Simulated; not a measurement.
# The cost of calculations on GaPH

GaPH has 3 atoms, and is taken here with a charge of +1 and with spin multiplicity 3, which need not be its ground state. A run at the CCSDT(Q)/cc-pVDZ level (50 basis functions) took 8.5 s, on 1 thread of an Arm Neoverse V2.

Neighbour distances: Ga–P 2.45 Å, P–H 1.43 Å. Single points, run with an electronic-structure code. Settings: cc-pVDZ (50 functions). Each run used 1 thread of an Arm Neoverse V2.

| Method | Energy (hartree) | Correlation energy (hartree) | Wall time | Notes |
| --- | --- | --- | --- | --- |
| LDA | −2262.13975 | – | 0.78 s | unrestricted |
| PBE | −2266.00510 | – | 1.3 s | unrestricted |
| r²SCAN | −2266.40921 | – | 3.9 s | unrestricted; also forces |
| HF | −2264.27390 | – | 1.1 s | unrestricted |
| B3LYP | −2266.52630 | – | 1.9 s | unrestricted |
| PBE0 | −2266.07236 | – | 2.3 s | unrestricted; also forces |
| ωB97M-V | −2266.32778 | – | 10 s | unrestricted; also forces |
| B2PLYP | −2265.91047 | – | 2.1 s | 19 frozen orbitals; unrestricted |
| RPA@PBE | −2264.49929 | −0.25246 | 2.3 s | 19 frozen orbitals; unrestricted |
| CCSD(T) | −2264.42796 | −0.15407 | 3.4 s | 19 frozen orbitals; unrestricted; also forces |
| CCSDT | −2264.42885 | −0.16631 | 40 s | 19 frozen orbitals; restricted open-shell; also forces |
| CCSDT(Q) | −2264.42925 | −0.15535 | 8.5 s | 19 frozen orbitals; unrestricted |

No ratio to PBE is drawn for the higher levels, because of different settings or searches for a lower state. CCSDT(Q) lies 1.29 millihartree below CCSD(T).

The CCSDT(Q) run was launched with `dft run in.yaml --threads 1 --pin off --events-out ev --progress --plain --max-ram 2393MiB`.

Each time is the wall time of a single run on a host shared with other jobs, which makes it rough. The times of the program are those of a development build of December 2026. Unless noted, its times include a search for a lower state from other starts. The results hold for the settings shown, and need not be converged.
